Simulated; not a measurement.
# The cost of calculations on LiErO2

The system is a crystal of composition LiErO2. A run at the r²SCAN+U level (8 atoms, 6×6×6 k mesh) took 18 s, on 8 threads of an Arm Neoverse V1.

Cell: 8 atoms, space group I4_1/amd, edges of 5.994 Å, angles of 136.6°, 136.6° and 63°, 12.53 Å³ per atom. Single points with forces, stress and populations, computed with an electronic-structure code. Settings: a 6×6×6 k mesh; spin-polarised.
- PBE+U (plane waves to 420 eV with PAW; U = 7 eV on Er): 4.3 s on 8 threads of an Intel Xeon 6975P-C (Granite Rapids); gap 3.75 eV, pressure 2.0 GPa, net moment 6.00 μB
- r²SCAN+U (plane waves to 500 eV with PAW; U = 2 eV on Er): 18 s on 8 threads of an Arm Neoverse V1; no gap, pressure −1.3 GPa, net moment 6.00 μB

No cost ratio is given, since the runs differ in hardware and settings.

The r²SCAN+U run was launched with `dft run input.yaml --threads 8 --pin off --max-ram 12288MiB --backend cpu --events-out ev --progress --plain --runs-dir out`.

Each time is the wall time of a single run on a shared host, where other jobs can slow it. The program was a development build of December 2026, and later builds may differ in speed. Gaps are read on the k mesh, which can miss the band edges. Some runs may not have reached the lowest state. Results belong to these settings; their convergence is not shown here.
